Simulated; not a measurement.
# CH2Ga at 13 levels of theory: results, times and hardware

CH2Ga has 4 atoms, and is taken here with a charge of +1 and with spin multiplicity 3, which need not be its ground state. A run at the CCSDTQ/cc-pVDZ level (51 basis functions) took 27 s, on one NVIDIA H100 GPU and 2 threads of an AMD EPYC 7R13 (Zen 3).

Neighbour distances: Ga–C 1.98 Å, C–H 1.09 Å. Single points, run with an electronic-structure code. Settings: unrestricted.

| Method | Basis | Energy (hartree) | Correlation energy (hartree) | Wall time | Hardware | Notes |
| --- | --- | --- | --- | --- | --- | --- |
| PBE | cc-pVTZ (101 functions) | −1963.48244 | – | 6.5 s | 1 × NVIDIA H100 + 2 threads, AMD EPYC 7R13 (Zen 3) |  |
| B97M-V | cc-pVTZ (101 functions) | −1963.45853 | – | 4.2 s | 1 × NVIDIA H100 + 2 threads, AMD EPYC 7R13 (Zen 3) |  |
| r²SCAN | cc-pVTZ (101 functions) | −1963.79561 | – | 6.0 s | 1 × NVIDIA H100 + 2 threads, AMD EPYC 7R13 (Zen 3) | also forces |
| HF | cc-pVTZ (101 functions) | −1962.01601 | – | 1.1 s | 1 thread, AMD EPYC 7R13 (Zen 3) |  |
| B3LYP | cc-pVTZ (101 functions) | −1963.88548 | – | 3.0 s | 1 × NVIDIA H100 + 2 threads, AMD EPYC 7R13 (Zen 3) |  |
| PBE0 | cc-pVTZ (101 functions) | −1963.52918 | – | 2.5 s | 1 × NVIDIA H100 + 2 threads, AMD EPYC 7R13 (Zen 3) | also forces |
| ωB97M-V | cc-pVTZ (101 functions) | −1963.70369 | – | 7.0 s | 1 × NVIDIA H100 + 2 threads, AMD EPYC 7R13 (Zen 3) | also forces |
| B2PLYP | cc-pVTZ (101 functions) | −1963.38315 | – | 5.5 s | 1 × NVIDIA H100 + 2 threads, AMD EPYC 7R13 (Zen 3) | 15 frozen orbitals |
| RPA@PBE | cc-pVTZ (101 functions) | −1962.31846 | −0.33286 | 3.8 s | 1 × NVIDIA H100 + 2 threads, AMD EPYC 7R13 (Zen 3) | 15 frozen orbitals |
| CCSD(T) | cc-pVTZ (101 functions) | −1962.21144 | −0.19541 | 15 s | 1 × NVIDIA H100 + 2 threads, AMD EPYC 7R13 (Zen 3) | 15 frozen orbitals; also forces |
| CCSDT(Q) | cc-pVTZ (101 functions) | −1962.21258 | −0.19655 | 24 s | 1 × NVIDIA H100 + 2 threads, AMD EPYC 7R13 (Zen 3) | 15 frozen orbitals |
| CCSDTQ | cc-pVDZ (51 functions) | −1962.09933 | −0.16613 | 27 s | 1 × NVIDIA H100 + 2 threads, AMD EPYC 7R13 (Zen 3) | 15 frozen orbitals |

No ratio to PBE/cc-pVTZ is drawn for the higher levels, because of different settings or searches for a lower state. CCSDT(Q)/cc-pVTZ lies 1.14 millihartree below CCSD(T)/cc-pVTZ.

Another geometry was used too. Neighbour distances: Ga–C 2.01 Å, C–H 1.09 Å. Single points, run with an electronic-structure code. Each one ran with 1 thread of an Arm Neoverse N1.

| Method | Basis | Energy (hartree) | Wall time | Notes |
| --- | --- | --- | --- | --- |
| PBE | cc-pVDZ (51 functions) | −1963.39882 | 1.9 s | unrestricted |
| SC-NEVPT2(8,6) | 6-31G* (54 functions) | −1961.79441 | 3.3 s | frozen core; restricted open-shell |

No ratio is drawn from the two times, since the runs differ in settings.

The CCSDTQ/cc-pVDZ run was launched with `dft run in.yaml --threads 2 --pin off --events-out ev --progress --plain --max-ram 24576MiB --backend cuda --devices 0, --max-vram 18GiB`.

Times are wall-clock times, each measured once on a shared host, where other jobs can slow it. Other jobs may have used the GPU too. The program was a development build of December 2026, and later builds may differ in speed. Unless noted, its times include a search for a lower state from other starts. Results belong to these settings; their convergence is not shown here.
